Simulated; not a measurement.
Si2HOF2 at 2 levels of theory: results, times and hardware

Si2HOF2 (SMILES [O-][Si](F)(F)[SiH]) has 6 atoms, and is taken here with a charge of −1 and with spin multiplicity 3, which need not be its ground state. A run at the r²SCAN-D4/def2-SVPD level (125 basis functions) needed 2.5 s, on 2 threads of an Intel Xeon 6975P-C (Granite Rapids).

Neighbour distances: Si–Si 2.26 Å, Si–F 1.65 Å, Si–O 1.53 Å, Si–H 1.49 Å. Single points, computed with an electronic-structure code. Settings: unrestricted. Each one ran with 2 threads of an Intel Xeon 6975P-C (Granite Rapids).

Method     Basis                      Energy (hartree)  Wall time  Notes
r²SCAN-D4  def2-SVPD (125 functions)  −854.10579        2.5 s      no search from other starts
HF         STO-3G (34 functions)      −841.47607        0.42 s

No cost ratio is given, since the runs differ in settings.

The r²SCAN-D4/def2-SVPD run was launched with:
    dft run input.yaml --threads 2 --pin off --max-ram 4350MiB --events-out events.jsonl --progress --plain --runs-dir runs

Times are wall-clock times, each measured once on a host shared with other jobs, which makes it rough. The program was a development build of December 2026, and later builds may differ in speed. Unless noted, its times include a search for a lower state from other starts. Results belong to these settings; their convergence is not shown here.
